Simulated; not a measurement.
# Cr2CoO4: results and run times by method

The system is a crystal of composition Cr2CoO4. A run at the r²SCAN level (7 atoms, 8×8×8 k mesh) needed 3.8 min, on 1 thread of an Arm Neoverse V1. Every run below took under five minutes.

Cell: 7 atoms, space group I4/mmm, edges of 5.174 Å, angles of 106.6°, 106.6° and 115.3°, 15.11 Å³ per atom. Single points with forces, stress and populations, run with an electronic-structure code. Settings: an 8×8×8 k mesh; spin-polarised. Each run used 1 thread of an Arm Neoverse V1.
- PBE (plane waves to 420 eV with PAW; also bands on a path, DOS, Bader charges and fields on a grid): 4.1 min; no gap, pressure 0.0 GPa, net moment 4.72 μB
- r²SCAN (plane waves to 500 eV with PAW): 3.8 min; no gap, pressure −1.2 GPa, net moment 5.00 μB

No cost ratio is given, since the runs differ in settings.

The r²SCAN run was launched with `dft run input.yaml --threads 1 --pin off --max-ram 2560MiB --backend cpu --events-out ev --progress --plain --runs-dir out`.

Times are wall-clock times, each measured once on a host shared with other jobs, which makes it rough. The program was a development build of December 2026, and later builds may differ in speed. With spin, its times can include a search for a lower state. Some runs may not have reached the lowest state. Results belong to these settings; their convergence is not shown here.
